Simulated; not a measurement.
# How long does CCSDT(Q) take for ZrN2?

ZrN2 has 3 atoms, and is taken here with a charge of +1 and with spin multiplicity 6, which need not be its ground state. A run at the CCSDT(Q)/def2-SVP level (59 basis functions) finished in 16 s, on one NVIDIA H100 GPU and 2 threads of an AMD EPYC 7R13 (Zen 3). Every run below took under five minutes.

Neighbour distances: Zr–N 2.07 Å, N–N 1.13 Å. Single points, run with an electronic-structure code. Settings: def2-SVP (59 functions); core potential.

| Method | Energy (hartree) | Correlation energy (hartree) | Wall time | Hardware | Notes |
| --- | --- | --- | --- | --- | --- |
| LDA | −154.90286 | – | 7.5 s | 1 thread, AMD EPYC 7R13 (Zen 3) | unrestricted |
| PBE | −155.80295 | – | 18 s | 1 thread, AMD EPYC 7R13 (Zen 3) | unrestricted |
| r²SCAN | −155.87739 | – | 29 s | 1 thread, AMD EPYC 7R13 (Zen 3) | unrestricted; also forces |
| HF | −154.87839 | – | 7.0 s | 1 thread, AMD EPYC 7R13 (Zen 3) | unrestricted |
| B3LYP | −155.90987 | – | 6.5 s | 1 thread, AMD EPYC 7R13 (Zen 3) | unrestricted |
| PBE0 | −155.76735 | – | 7.5 s | 1 thread, AMD EPYC 7R13 (Zen 3) | unrestricted; also forces |
| ωB97M-V | −155.76960 | – | 16 s | 1 thread, AMD EPYC 7R13 (Zen 3) | unrestricted; also forces |
| B2PLYP | −155.63293 | – | 15 s | 1 thread, AMD EPYC 7R13 (Zen 3) | 6 frozen orbitals; unrestricted |
| RPA@PBE | −155.36428 | −0.55261 | 20 s | 1 thread, AMD EPYC 7R13 (Zen 3) | 6 frozen orbitals; unrestricted |
| CCSD(T) | −155.20051 | −0.35211 | 63 s | 1 thread, AMD EPYC 7R13 (Zen 3) | 6 frozen orbitals; restricted open-shell; also forces |
| CCSDT(Q) | −155.20344 | −0.35504 | 16 s | 1 × NVIDIA H100 + 2 threads, AMD EPYC 7R13 (Zen 3) | 6 frozen orbitals; restricted open-shell |

No ratio to PBE is drawn for the higher levels, because of different hardware or settings or searches for a lower state. CCSDT(Q) lies 2.93 millihartree below CCSD(T). The T1 diagnostic reaches 0.073, so coupled cluster is less dependable here than usual.

The CCSDT(Q) run was launched with `dft run in.yaml --threads 2 --pin off --events-out ev --progress --plain --max-ram 16896MiB --backend cuda --devices 0, --max-vram 18GiB`.

Times are wall-clock times, each measured once on a host shared with other jobs, which makes it rough. Other jobs may have used the GPU too. The program was a development build of December 2026, and later builds may differ in speed. Unless noted, its times include a search for a lower state from other starts. The results hold for the settings shown, and need not be converged.
